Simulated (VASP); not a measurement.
# Timings for Hg8SI15: PBE and r²SCAN

The system is a supercell of composition Hg8SI15 with a charge of −1 per cell. A run at the r²SCAN level (24 atoms, 3×3×2 k mesh) finished in 12 min in VASP, with 4 MPI ranks on an Intel Xeon Platinum 8559C (Emerald Rapids).

Cell: 24 atoms, edges of 8.791, 8.791 and 13.943 Å, angles of 90°, 90° and 114.8°, 40.75 Å³ per atom. Single points with forces and stress, run with VASP 6.6.1. Settings: a 3×3×2 k mesh; no spin polarisation.
- PBE (plane waves to 400 eV with PAW (Hg, I, S)): 14 min with 1 MPI rank on an AMD EPYC (Zen 5); largest force 0.069 eV/Å
- r²SCAN (plane waves to 440 eV with PAW (Hg, I, S); also field gradients): 12 min with 4 MPI ranks on an Intel Xeon Platinum 8559C (Emerald Rapids); largest force 0.175 eV/Å

No cost ratio is given, since the runs differ in hardware and settings. The time of r²SCAN includes a first step with PBE, which took 4.2 min.

Each step of the r²SCAN run was launched with `mpirun -np 4 vasp_std > vasp.out`.

Times are wall-clock times, each measured once on a host shared with other jobs, which makes it rough. Results belong to these settings; their convergence is not shown here.
